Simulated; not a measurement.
# Ga2H2 at 12 levels of theory: results, times and hardware

Ga2H2 has 4 atoms, and is taken here with a charge of +1 and with spin multiplicity 2. A run at the CCSDTQ/cc-pVDZ level (64 basis functions) took 11 s, on one NVIDIA H100 GPU and 2 threads of an AMD EPYC 7R13 (Zen 3).

Neighbour distances: Ga–Ga 3.01 Å, Ga–H 1.86 Å. Single points, run with an electronic-structure code. Settings: cc-pVDZ (64 functions); unrestricted.

| Method | Energy (hartree) | Correlation energy (hartree) | Wall time | Hardware | Notes |
| --- | --- | --- | --- | --- | --- |
| BLYP | −3850.68990 | – | 1.7 s | 1 thread, AMD EPYC 7R13 (Zen 3) |  |
| PBE | −3849.95423 | – | 1.6 s | 1 thread, AMD EPYC 7R13 (Zen 3) |  |
| r²SCAN | −3850.50286 | – | 4.0 s | 1 thread, AMD EPYC 7R13 (Zen 3) |  |
| HF | −3847.31300 | – | 1.4 s | 1 thread, AMD EPYC 7R13 (Zen 3) |  |
| B3LYP | −3850.64522 | – | 2.4 s | 1 thread, AMD EPYC 7R13 (Zen 3) |  |
| PBE0 | −3850.02836 | – | 2.4 s | 1 thread, AMD EPYC 7R13 (Zen 3) |  |
| ωB97M-V | −3850.31968 | – | 9.0 s | 1 thread, AMD EPYC 7R13 (Zen 3) |  |
| B2PLYP | −3849.70184 | – | 2.6 s | 1 thread, AMD EPYC 7R13 (Zen 3) | 28 frozen orbitals |
| RPA@PBE | −3847.50030 | −0.22618 | 2.6 s | 1 thread, AMD EPYC 7R13 (Zen 3) | 28 frozen orbitals |
| CCSD(T) | −3847.44399 | −0.13098 | 4.2 s | 1 thread, AMD EPYC 7R13 (Zen 3) | 28 frozen orbitals |
| CCSDT(Q) | −3847.44537 | −0.13236 | 13 s | 1 thread, AMD EPYC 7R13 (Zen 3) | 28 frozen orbitals |
| CCSDTQ | −3847.44539 | −0.13238 | 11 s | 1 × NVIDIA H100 + 2 threads, AMD EPYC 7R13 (Zen 3) | 28 frozen orbitals |

No ratio to PBE is drawn for the higher levels, because of different hardware or searches for a lower state. CCSDTQ lies 1.40 millihartree below CCSD(T).

The CCSDTQ run was launched with `dft run in.yaml --threads 2 --pin off --events-out ev --progress --plain --max-ram 23808MiB --backend cuda --devices 0, --max-vram 18GiB`.

Times are wall-clock times, each measured once on a shared host, where other jobs can slow it. Other jobs may have used the GPU too. The times of the program are those of a development build of December 2026. Unless noted, its times include a search for a lower state from other starts. Results belong to these settings; their convergence is not shown here.
